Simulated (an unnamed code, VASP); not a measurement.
# The cost of calculations on InBi2Sb3

The system is a crystal of composition InBi2Sb3. A relaxation of cell and atoms at the r²SCAN+rVV10 level (6 atoms, 6×6×6 k mesh) needed 2.6 min in the unnamed code, on 2 threads of an Arm Neoverse V2.

Starting cell: 6 atoms, space group Immm, edges of 7.640 Å, angles of 146.7°, 132.2° and 59.5°, 29.94 Å³ per atom. Relaxation of cell and atoms, computed with the unnamed code. Settings: plane waves to 500 eV with PAW; a 6×6×6 k mesh; no spin polarisation. r²SCAN+rVV10 took 2.6 min on 2 threads of an Arm Neoverse V2. Result: relaxed volume 30.26 Å³/atom, no gap.

The cell is the same as at the start above. Single point with forces and stress, run with VASP 6.6.1. Settings: plane waves to 500 eV with PAW (Bi_d, In_d, Sb); a 6×6×6 k mesh; no spin polarisation; PBEsol. Result: no gap, pressure 0.0 GPa.

The r²SCAN+rVV10 run was launched with `dft run input.yaml --threads 2 --pin off --max-ram 2211MiB --backend cpu --events-out ev --progress --plain --runs-dir out`.

Each time is the wall time of a single run on a shared host, where other jobs can slow it. The unnamed code was a development build of December 2026, and later builds may differ in speed. Results belong to these settings; their convergence is not shown here.
